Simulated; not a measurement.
How long does CCSD(T) take for C2H7FGeO?

C2H7FGeO has 12 atoms, and is taken here with a charge of +1 and with spin multiplicity 2. A run at the CCSD(T)/def2-TZVPP level (270 basis functions) finished in 38 s, on one NVIDIA H100 GPU and 2 threads of an AMD EPYC 7R13 (Zen 3). Every run below took under a minute.

Neighbour distances include: Ge–F 1.75 Å, Ge–O 1.77 Å, Ge–C 1.93 to 1.94 Å, O–H 0.96 Å. Single points, run with an electronic-structure code. Settings: unrestricted.

Method     Basis                       Energy (hartree)  Correlation energy (hartree)  Wall time  Hardware                                            Notes
PBE-D4     def2-TZVPP (270 functions)  −2331.73204       –                             11 s       2 threads, AMD EPYC 7R13 (Zen 3)
r²SCAN-D4  def2-TZVPP (270 functions)  −2332.19269       –                             20 s       2 threads, AMD EPYC 7R13 (Zen 3)
B3LYP-D4   def2-TZVPP (270 functions)  −2332.38113       –                             16 s       2 threads, AMD EPYC 7R13 (Zen 3)
PBE0-D4    def2-TZVPP (270 functions)  −2331.78404       –                             21 s       2 threads, AMD EPYC 7R13 (Zen 3)
ωB97M-V    def2-TZVPP (270 functions)  −2332.09313       –                             54 s       2 threads, AMD EPYC 7R13 (Zen 3)
B2PLYP     def2-TZVPP (270 functions)  −2331.76783       –                             47 s       2 threads, AMD EPYC 7R13 (Zen 3)                    13 frozen orbitals
MP2        def2-QZVPP (527 functions)  −2330.74093       −1.36727                      15 s       1 × NVIDIA H100 + 2 threads, AMD EPYC 7R13 (Zen 3)  13 frozen orbitals
CCSD(T)    def2-TZVPP (270 functions)  −2330.45586       −1.13682                      38 s       1 × NVIDIA H100 + 2 threads, AMD EPYC 7R13 (Zen 3)  13 frozen orbitals

No ratio to PBE-D4/def2-TZVPP is drawn for the higher levels, because of different hardware or settings or searches for a lower state. The T1 diagnostic reaches 0.091, so coupled cluster is less dependable here than usual.

The CCSD(T)/def2-TZVPP run was launched with:
    dft run in.yaml --threads 2 --pin off --events-out ev --progress --plain --max-ram 32768MiB --backend cuda --devices 0, --max-vram 18GiB

Each time is the wall time of a single run on a host shared with other jobs, which makes it rough. Other jobs may have used the GPU too. The times of the program are those of a development build of December 2026. Unless noted, its times include a search for a lower state from other starts. The results hold for the settings shown, and need not be converged.
